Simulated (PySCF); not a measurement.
# C2H7ClO2Si2: results and run times by method

C2H7ClO2Si2 (SMILES C[SiH]1CO[SiH](Cl)O1) has 14 atoms, and is taken here as neutral and with spin multiplicity 1. An NMR calculation at the ωB97X-D/pcSseg-1 level (175 basis functions) needed 54 s in PySCF, on 1 thread of an Intel Xeon at 2.7 GHz. Every run below took under a minute.

Neighbour distances include: Si–Cl 2.06 Å, Si–O 1.66 to 1.69 Å, Si–C 1.86 to 1.92 Å, C–O 1.43 Å. NMR calculations, computed with PySCF 2.14.0 (with in-house routines). Settings: pcSseg-1 (175 functions); density fitting. Hardware for each run: 1 thread of an Intel Xeon at 2.7 GHz.
- BLYP: 38 s; mean C shielding 146.6 ppm, mean H shielding 28.64 ppm, HOMO–LUMO gap 6.19 eV
- ωB97X-D (continuum solvent, chloroform; also field gradients and fields on a grid): 54 s; mean C shielding 157.9 ppm, mean H shielding 28.63 ppm, HOMO–LUMO gap 12.33 eV

No cost ratio is given, since the runs differ in settings.

Times are wall-clock times, each measured once on a host shared with other jobs, which makes it rough. The results hold for the settings shown, and need not be converged.
